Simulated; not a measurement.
# How long does r²SCAN take for CH4F2Si?

CH4F2Si has 8 atoms, and is taken here as neutral and with spin multiplicity 1. A run at the r²SCAN-D4/def2-SVP level (80 basis functions) finished in 1.1 s, on 2 threads of an Arm Neoverse V1. Every run below took under ten seconds.

Neighbour distances: Si–F 1.69 Å, Si–C 1.91 Å, F–H 0.94 Å, C–H 1.09 Å. No bond of normal length joins CH3FSi and HF, which come within 1.72 Å. Single points, computed with an electronic-structure code. Each one ran with 2 threads of an Arm Neoverse V1.

| Method | Basis | Energy (hartree) | Wall time | Notes |
| --- | --- | --- | --- | --- |
| r²SCAN-D4 | def2-SVP (80 functions) | −529.28189 | 1.1 s | no search from other starts |
| HF | STO-3G (28 functions) | −521.35335 | 0.10 s |  |

No cost ratio is given, since the runs differ in settings.

The r²SCAN-D4/def2-SVP run was launched with `dft run input.yaml --threads 2 --pin off --max-ram 4350MiB --events-out events.jsonl --progress --plain --runs-dir runs`.

Each time is the wall time of a single run on a shared host, where other jobs can slow it. The program was a development build of December 2026, and later builds may differ in speed. Unless noted, its times include a search for a lower state from other starts. Results belong to these settings; their convergence is not shown here.
